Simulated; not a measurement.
The cost of calculations on InAlSnSiH2

InAlSnSiH2 has 6 atoms, and is taken here with a charge of +1 and with spin multiplicity 2. A run at the r²SCAN-D4/def2-SVP level (98 basis functions) took 3.3 s, on 2 threads of an Intel Xeon 6975P-C (Granite Rapids). Every run below took under a minute.

Neighbour distances: Sn–Si 2.56 Å, In–Al 3.00 Å, Al–Si 2.45 Å, Al–H 1.78 Å. No bond of normal length joins InAlSnSiH and H, which come within 2.17 Å. Single points, computed with an electronic-structure code. Settings: unrestricted. Each one ran with 2 threads of an Intel Xeon 6975P-C (Granite Rapids).

Method     Basis                    Energy (hartree)  Wall time  Notes
r²SCAN-D4  def2-SVP (98 functions)  −937.17427        3.3 s      no search from other starts; core potential
HF         STO-3G (74 functions)    −12171.58852      26 s

No cost ratio is given, since the runs differ in settings. ⟨S²⟩ of the unrestricted determinant reaches 1.64, against 0.75 for a pure spin state.

The r²SCAN-D4/def2-SVP run was launched with:
    dft run input.yaml --threads 2 --pin off --max-ram 4350MiB --events-out events.jsonl --progress --plain --runs-dir runs

Times are wall-clock times, each measured once on a shared host, where other jobs can slow it. The program was a development build of December 2026, and later builds may differ in speed. Unless noted, its times include a search for a lower state from other starts. The results hold for the settings shown, and need not be converged.
